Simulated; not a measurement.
How long does CCSDTQ take for GaGeH2?

GaGeH2 has 4 atoms, and is taken here as neutral and with spin multiplicity 2. A run at the CCSDTQ/cc-pVDZ level (64 basis functions) needed 34 s, on one NVIDIA H100 GPU and 2 threads of an AMD EPYC 7R13 (Zen 3). Every run below took under a minute.

Neighbour distances: Ga–Ge 2.38 Å, Ge–H 1.54 Å. Single points, computed with an electronic-structure code. Settings: cc-pVDZ (64 functions).

Method    Energy (hartree)  Correlation energy (hartree)  Dipole (D)  Wall time  Hardware                                            Notes
PBE       −4002.33828       –                             –           5.5 s      1 thread, AMD EPYC 7R13 (Zen 3)                     unrestricted
r²SCAN    −4002.91974       –                             0.06        10 s       1 thread, AMD EPYC 7R13 (Zen 3)                     unrestricted; also forces
HF        −3999.67759       –                             –           5.5 s      1 thread, AMD EPYC 7R13 (Zen 3)                     unrestricted
B3LYP     −4003.05016       –                             –           3.0 s      1 thread, AMD EPYC 7R13 (Zen 3)                     unrestricted
r²SCANh   −4002.90237       –                             –           7.0 s      1 thread, AMD EPYC 7R13 (Zen 3)                     unrestricted
ωB97M-V   −4002.72205       –                             0.27        13 s       1 thread, AMD EPYC 7R13 (Zen 3)                     unrestricted; also forces
B2PLYP    −4002.10739       –                             –           4.0 s      1 thread, AMD EPYC 7R13 (Zen 3)                     28 frozen orbitals; unrestricted
RPA@PBE   −3999.91047       −0.27136                      –           7.5 s      1 thread, AMD EPYC 7R13 (Zen 3)                     28 frozen orbitals; unrestricted
CCSD(T)   −3999.84121       −0.16667                      –           14 s       1 thread, AMD EPYC 7R13 (Zen 3)                     28 frozen orbitals; restricted open-shell; also forces
CCSDT(Q)  −3999.84246       −0.16792                      –           23 s       1 thread, AMD EPYC 7R13 (Zen 3)                     28 frozen orbitals; restricted open-shell
CCSDTQ    −3999.84249       −0.16795                      –           34 s       1 × NVIDIA H100 + 2 threads, AMD EPYC 7R13 (Zen 3)  28 frozen orbitals; restricted open-shell

No ratio to PBE is drawn for the higher levels, because of different hardware or settings or searches for a lower state. CCSDTQ lies 1.28 millihartree below CCSD(T).

The CCSDTQ run was launched with:
    dft run in.yaml --threads 2 --pin off --events-out ev --progress --plain --max-ram 16896MiB --backend cuda --devices 0, --max-vram 18GiB

Each time is the wall time of a single run on a shared host, where other jobs can slow it. Other jobs may have used the GPU too. The times of the program are those of a development build of December 2026. Unless noted, its times include a search for a lower state from other starts. The results hold for the settings shown, and need not be converged.
